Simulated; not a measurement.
What BLYP and CCSD(T) cost for C5H13P

C5H13P (SMILES CC(C)P(C)C) has 19 atoms, and is taken here as neutral and with spin multiplicity 1. A run at the CCSD(T)/def2-SVP level (153 basis functions) needed 33 s, on 4 threads of an Arm Neoverse V2. Every run below took under a minute.

Neighbour distances: C–P 1.84 to 1.86 Å, C–C 1.52 Å, C–H 1.09 to 1.10 Å. Single points, computed with an electronic-structure code. Each one ran with 4 threads of an Arm Neoverse V2.

Method     Basis                       Energy (hartree)  Correlation energy (hartree)  HOMO–LUMO gap (eV)  Dipole (D)  Wall time  Notes
BLYP-D4    def2-TZVPP (379 functions)  −539.70398        –                             5.23                –           4.7 s
revPBE-D4  def2-TZVPP (379 functions)  −539.72487        –                             5.37                –           4.6 s
B97M-V     def2-TZVPP (379 functions)  −539.72839        –                             5.72                –           20 s
r²SCAN-D4  def2-TZVPP (379 functions)  −539.65614        –                             6.05                1.30        10 s       also forces
HSE06-D4   def2-TZVPP (379 functions)  −539.42045        –                             6.46                –           8.0 s
LC-ωPBE    def2-TZVPP (379 functions)  −539.58642        –                             11.93               –           6.0 s
PBE0-D4    def2-TZVPP (379 functions)  −539.44165        –                             7.23                –           7.5 s
PBE-QIDH   def2-TZVPP (379 functions)  −539.31957        –                             –                   –           16 s       10 frozen orbitals
MP2        def2-TZVPP (379 functions)  −538.78685        −1.05073                      –                   –           11 s       10 frozen orbitals
RPA@PBE    def2-TZVPP (379 functions)  −539.46934        −1.79544                      –                   –           14 s       10 frozen orbitals
CCSD(T)    def2-SVP (153 functions)    −538.36906        −0.96891                      –                   –           33 s       10 frozen orbitals

On like hardware and at like settings, PBE-QIDH/def2-TZVPP took about 3.3 times as long as BLYP-D4/def2-TZVPP, MP2/def2-TZVPP about 2.3 times and RPA@PBE/def2-TZVPP about 3.0 times. No ratio to BLYP-D4/def2-TZVPP is drawn for r²SCAN-D4/def2-TZVPP or CCSD(T)/def2-SVP, since the runs differ in settings.

The CCSD(T)/def2-SVP run was launched with:
    dft run in.yaml --threads 4 --pin off --events-out ev --progress --plain --max-ram 11315MiB

Each time is the wall time of a single run on a host shared with other jobs, which makes it rough. The times of the program are those of a development build of December 2026. Unless noted, its times include a search for a lower state from other starts. Results belong to these settings; their convergence is not shown here.
